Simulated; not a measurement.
# Mg5S5: results and run times by method

Mg5S5 has 10 atoms, and is taken here as neutral and with spin multiplicity 1. A run at the MP2/def2-SVP level (180 basis functions) needed 7.5 s, on 4 threads of an Arm Neoverse V1, building on an earlier run.

Neighbour distances: S–S 2.15 Å, Mg–S 2.38 to 3.06 Å, Mg–Mg 2.87 to 3.25 Å. Single points, computed with an electronic-structure code. Settings: no search from other starts; started from an earlier run. Each run used 4 threads of an Arm Neoverse V1.

| Method | Basis | Energy (hartree) | Correlation energy (hartree) | HOMO–LUMO gap (eV) | Dipole (D) | Wall time | Notes |
| --- | --- | --- | --- | --- | --- | --- | --- |
| LDA | def2-TZVP (345 functions) | −2980.36175 | – | 1.53 | – | 6.0 s |  |
| PBE-D4 | def2-TZVP (345 functions) | −2990.44066 | – | 1.58 | 2.52 | 13 s | also forces |
| r²SCAN-D4 | def2-TZVP (345 functions) | −2991.63899 | – | 1.81 | – | 24 s |  |
| PBE0-D4 | def2-TZVP (345 functions) | −2990.69236 | – | 2.84 | – | 27 s |  |
| B2PLYP | def2-TZVP (345 functions) | −2990.91601 | – | – | – | 39 s | 30 frozen orbitals |
| MP2 | def2-SVP (180 functions) | −2985.99953 | −0.81413 | – | – | 7.5 s | 30 frozen orbitals |

No ratio to PBE-D4/def2-TZVP is drawn for the higher levels, since the runs differ in settings.

The MP2/def2-SVP run was launched with `dft run in.yaml --threads 4 --pin off --events-out ev --progress --plain --max-ram 4787MiB`.

Times are wall-clock times, each measured once on a host shared with other jobs, which makes it rough. The program was a development build of December 2026, and later builds may differ in speed. The results hold for the settings shown, and need not be converged.
